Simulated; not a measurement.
How long does r²SCAN take for TlGeF3?

The system is a crystal of composition TlGeF3. A relaxation of cell and atoms at the r²SCAN+rVV10 level (10 atoms, 4×4×4 k mesh) took 57 s, on 4 threads of an Arm Neoverse V1. Every run below took under five minutes.

Starting cell: 10 atoms, space group R-3c, edges of 5.655 Å, angles of 76.9°, 16.87 Å³ per atom. Relaxation of cell and atoms, run with an electronic-structure code. Settings: plane waves to 500 eV with PAW; a 4×4×4 k mesh; no spin polarisation. r²SCAN+rVV10 took 57 s on 4 threads of an Arm Neoverse V1. Result: relaxed volume 15.35 Å³/atom, gap 0.82 eV.

Starting cell: 10 atoms, space group R-3c, edges of 7.568 Å, angles of 47°, 21.19 Å³ per atom. Relaxation of cell and atoms, run with an electronic-structure code. Settings: plane waves to 420 eV with PAW; a 4×4×4 k mesh; no spin polarisation. PBEsol took 2.4 min on 4 threads of an Arm Neoverse V1. Result: relaxed volume 16.87 Å³/atom, gap 0.01 eV.

The r²SCAN+rVV10 run was launched with:
    dft run input.yaml --threads 4 --pin off --max-ram 4608MiB --backend cpu --events-out ev --progress --plain --runs-dir out

Times are wall-clock times, each measured once on a host shared with other jobs, which makes it rough. The program was a development build of December 2026, and later builds may differ in speed. Gaps are read on the k mesh, which can miss the band edges. Results belong to these settings; their convergence is not shown here.
